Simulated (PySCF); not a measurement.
# C2H5FO2S: results and run times by method

C2H5FO2S (SMILES CS(=O)(=O)CF) has 11 atoms, and is taken here as neutral and with spin multiplicity 1. An NMR calculation at the PBE0/pcSseg-1 level (134 basis functions) needed 25 s in PySCF, on 1 thread of an Intel Xeon at 2.5 GHz. Every run below took under a minute.

Neighbour distances: S–O 1.46 Å, C–S 1.78 to 1.81 Å, C–F 1.35 Å, C–H 1.10 Å. TDDFT calculation with polarisability, computed with PySCF 2.14.0 (with in-house routines). Settings: def2-SVPD (176 functions); density fitting; continuum solvent, chloroform. CAM-B3LYP (6 singlets) took 53 s on 1 thread of an Intel Xeon at 2.5 GHz. Result: lowest singlet excitation 7.76 eV, HOMO–LUMO gap 11.07 eV.

The geometry is the same as above. NMR calculation, run with PySCF 2.14.0 (with in-house routines). Settings: pcSseg-1 (134 functions); density fitting; continuum solvent, methanol. PBE0 took 25 s on 1 thread of an Intel Xeon at 2.5 GHz. Result: mean C shielding 115.2 ppm, mean H shielding 27.36 ppm, HOMO–LUMO gap 9.67 eV.

Times are wall-clock times, each measured once on a host shared with other jobs, which makes it rough. Results belong to these settings; their convergence is not shown here.
